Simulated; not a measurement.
# The cost of calculations on BSi2H6Cl

BSi2H6Cl has 10 atoms, and is taken here as neutral and with spin multiplicity 1. A run at the r²SCAN-D4/def2-SVP level (98 basis functions) finished in 1.7 s, on 2 threads of an Intel Xeon Platinum 8259CL (Cascade Lake). Every run below took under ten seconds.

Neighbour distances include: Si–Cl 2.23 Å, B–Cl 2.06 Å, B–Si 1.93 to 1.98 Å, Si–H 1.47 Å. Single points, run with an electronic-structure code. Each one ran with 2 threads of an Intel Xeon Platinum 8259CL (Cascade Lake).

| Method | Basis | Energy (hartree) | HOMO–LUMO gap (eV) | Wall time | Notes |
| --- | --- | --- | --- | --- | --- |
| r²SCAN-D4 | def2-SVP (98 functions) | −1067.18169 | 4.76 | 1.7 s | no search from other starts |
| HF | STO-3G (38 functions) | −1053.66631 | – | 0.24 s |  |

No cost ratio is given, since the runs differ in settings.

The r²SCAN-D4/def2-SVP run was launched with `dft run input.yaml --threads 2 --pin off --max-ram 4350MiB --events-out events.jsonl --progress --plain --runs-dir runs`.

Each time is the wall time of a single run on a shared host, where other jobs can slow it. The times of the program are those of a development build of December 2026. Unless noted, its times include a search for a lower state from other starts. Results belong to these settings; their convergence is not shown here.
